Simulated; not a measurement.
# CH5NaOSi2 at 2 levels of theory: results, times and hardware

CH5NaOSi2 has 10 atoms, and is taken here as neutral and with spin multiplicity 1. A run at the r²SCAN-D4/def2-SVP level (104 basis functions) needed 2.2 s, on 2 threads of an Arm Neoverse V2. Every run below took under ten seconds.

Neighbour distances include: Si–Si 2.45 Å, Na–Si 2.97 to 2.98 Å, Si–O 1.67 Å, Si–C 1.87 Å. Single points, computed with an electronic-structure code. Hardware for each run: 2 threads of an Arm Neoverse V2.

| Method | Basis | Energy (hartree) | Wall time | Notes |
| --- | --- | --- | --- | --- |
| r²SCAN-D4 | def2-SVP (104 functions) | −857.18216 | 2.2 s | no search from other starts |
| HF | STO-3G (42 functions) | −845.18601 | 0.16 s |  |

No ratio is drawn from the two times, since the runs differ in settings.

The r²SCAN-D4/def2-SVP run was launched with `dft run input.yaml --threads 2 --pin off --max-ram 4350MiB --events-out events.jsonl --progress --plain --runs-dir runs`.

Times are wall-clock times, each measured once on a shared host, where other jobs can slow it. The program was a development build of December 2026, and later builds may differ in speed. Unless noted, its times include a search for a lower state from other starts. The results hold for the settings shown, and need not be converged.
